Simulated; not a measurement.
# C6H4F6MgO2: results and run times by method

C6H4F6MgO2 has 19 atoms, and is taken here with a charge of +1 and with spin multiplicity 2. A run at the PBE0-DH/cc-pVTZ-DK level (510 basis functions) needed 14 s, on one NVIDIA H100 GPU and 11 threads of an AMD EPYC 7R13 (Zen 3). Every run below took under a minute.

Neighbour distances include: Mg–O 1.97 Å, Mg–C 2.07 Å, C–F 1.33 Å, C–O 1.25 Å. Single points with forces, run with an electronic-structure code.
- PBEsol-D3(BJ) (def2-SVP, 234 functions; restricted open-shell; no search from other starts): 4.6 s on 11 threads of an AMD EPYC 7R13 (Zen 3); energy −1174.86492 hartree
- PBE0-DH (cc-pVTZ-DK, 510 functions; 15 frozen orbitals; unrestricted): 14 s on one NVIDIA H100 GPU and 11 threads of an AMD EPYC 7R13 (Zen 3); energy −1180.64998 hartree

No cost ratio is given, since the runs differ in hardware and settings.

The PBE0-DH/cc-pVTZ-DK run was launched with `dft run in.yaml --threads 11 --pin off --events-out ev --progress --plain --max-ram 174080MiB --backend cuda --devices 0, --max-vram 75GiB`.

Times are wall-clock times, each measured once on a host shared with other jobs, which makes it rough. The program was a development build of December 2026, and later builds may differ in speed. Unless noted, its times include a search for a lower state from other starts. Results belong to these settings; their convergence is not shown here.
